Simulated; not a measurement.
# BSiH4S2Cl: results and run times by method

BSiH4S2Cl has 9 atoms, and is taken here as neutral and with spin multiplicity 3, which need not be its ground state. A run at the MP2/def2-TZVP level (203 basis functions) finished in 11 s, on 4 threads of an Arm Neoverse V2.

Neighbour distances include: S–S 2.05 Å, B–Cl 1.79 Å, B–S 1.88 to 2.04 Å, B–Si 2.01 Å. Single point with forces, computed with an electronic-structure code. Settings: def2-mTZVP (119 functions); unrestricted. r²SCANh-D3(BJ) took 9.5 s on 4 threads of an Arm Neoverse V2. Result: energy −1573.14262 hartree, dipole 2.30 D.

Another geometry was used too. Neighbour distances include: S–S 2.12 Å, B–Cl 1.75 Å, B–S 1.92 to 2.06 Å, B–Si 2.02 Å. The geometry need not be a minimum. Single point with forces, run with an electronic-structure code. Settings: def2-TZVP (203 functions); restricted open-shell; no search from other starts. MP2 (21 frozen orbitals) took 11 s on 4 threads of an Arm Neoverse V2. Result: energy −1571.23496 hartree, correlation energy −0.75120 hartree.

The MP2/def2-TZVP run was launched with `dft run in.yaml --threads 4 --pin off --events-out ev --progress --plain --max-ram 10444MiB`.

Each time is the wall time of a single run on a host shared with other jobs, which makes it rough. The program was a development build of December 2026, and later builds may differ in speed. Unless noted, its times include a search for a lower state from other starts. The results hold for the settings shown, and need not be converged.
